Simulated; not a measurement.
# C5H4N2S at 2 levels of theory: results, times and hardware

C5H4N2S (SMILES C1=CC1c1ncns1) has 12 atoms, and is taken here as neutral and with spin multiplicity 1. A run at the r²SCAN-D4/def2-SVP level (136 basis functions) finished in 2.2 s, on 4 threads of an Arm Neoverse V1. Every run below took under ten seconds.

Neighbour distances include: N–S 1.63 Å, C–S 1.75 Å, C–N 1.30 to 1.34 Å, C–C 1.29 to 1.51 Å. Single points, run with an electronic-structure code. Each one ran with 4 threads of an Arm Neoverse V1.

| Method | Basis | Energy (hartree) | Wall time | Notes |
| --- | --- | --- | --- | --- |
| r²SCAN-D4 | def2-SVP (136 functions) | −699.98570 | 2.2 s | no search from other starts |
| HF | STO-3G (48 functions) | −689.85991 | 0.22 s |  |

No ratio is drawn from the two times, since the runs differ in settings.

The r²SCAN-D4/def2-SVP run was launched with `dft run input.yaml --threads 4 --pin off --max-ram 7830MiB --events-out events.jsonl --progress --plain --runs-dir runs`.

Times are wall-clock times, each measured once on a host shared with other jobs, which makes it rough. The times of the program are those of a development build of December 2026. Unless noted, its times include a search for a lower state from other starts. The results hold for the settings shown, and need not be converged.
